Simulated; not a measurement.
# Timings for GaSiN2H7O: LDA, CCSD(T) and more

GaSiN2H7O (SMILES [NH2][Ga]([NH2])[O][SiH3]) has 12 atoms, and is taken here as neutral and with spin multiplicity 1. A run at the CCSD(T)/def2-TZVPP level (281 basis functions) finished in 6.4 min, on 4 threads of an Arm Neoverse V2. Every run below took under ten minutes.

Neighbour distances include: Ga–O 1.79 Å, Ga–N 1.81 Å, Si–O 1.62 Å, Si–H 1.49 to 1.50 Å. Single points, computed with an electronic-structure code. Each run used 4 threads of an Arm Neoverse V2.

| Method | Basis | Energy (hartree) | Correlation energy (hartree) | HOMO–LUMO gap (eV) | Dipole (D) | Wall time | Notes |
| --- | --- | --- | --- | --- | --- | --- | --- |
| LDA | def2-TZVPP (281 functions) | −2397.83239 | – | 4.54 | – | 1.4 s |  |
| BLYP-D4 | def2-TZVPP (281 functions) | −2403.52499 | – | 4.49 | – | 2.4 s |  |
| B97M-V | def2-TZVPP (281 functions) | −2403.00631 | – | 5.03 | – | 10 s |  |
| r²SCAN-D4 | def2-TZVPP (281 functions) | −2403.36232 | – | 5.30 | 2.34 | 6.0 s | also forces |
| HSE06-D4 | def2-TZVPP (281 functions) | −2402.89676 | – | 6.13 | – | 4.5 s |  |
| PBE0-D4 | def2-TZVPP (281 functions) | −2402.91364 | – | 6.90 | – | 3.9 s |  |
| r²SCANh-D4 | def2-TZVPP (281 functions) | −2403.33962 | – | 6.14 | – | 7.0 s |  |
| B2PLYP | def2-TZVPP (281 functions) | −2402.87891 | – | – | – | 7.5 s | 17 frozen orbitals |
| MP2 | def2-QZVPP (540 functions) | −2401.62936 | −1.32753 | – | – | 31 s | 17 frozen orbitals |
| RPA@PBE | def2-TZVPP (281 functions) | −2401.78981 | −1.62908 | – | – | 8.5 s | 17 frozen orbitals |
| CCSD(T) | def2-TZVPP (281 functions) | −2401.32872 | −1.08678 | – | – | 6.4 min | 17 frozen orbitals |

At the same numerical settings on the same kind of machine, B2PLYP/def2-TZVPP took about 5.2 times as long as LDA/def2-TZVPP, RPA@PBE/def2-TZVPP about 5.9 times and CCSD(T)/def2-TZVPP about 270 times. No ratio to LDA/def2-TZVPP is drawn for r²SCAN-D4/def2-TZVPP or MP2/def2-QZVPP, since the runs differ in settings.

The CCSD(T)/def2-TZVPP run was launched with `dft run in.yaml --threads 4 --pin off --events-out ev --progress --plain --max-ram 11315MiB`.

Times are wall-clock times, each measured once on a host shared with other jobs, which makes it rough. The times of the program are those of a development build of December 2026. Unless noted, its times include a search for a lower state from other starts. The results hold for the settings shown, and need not be converged.
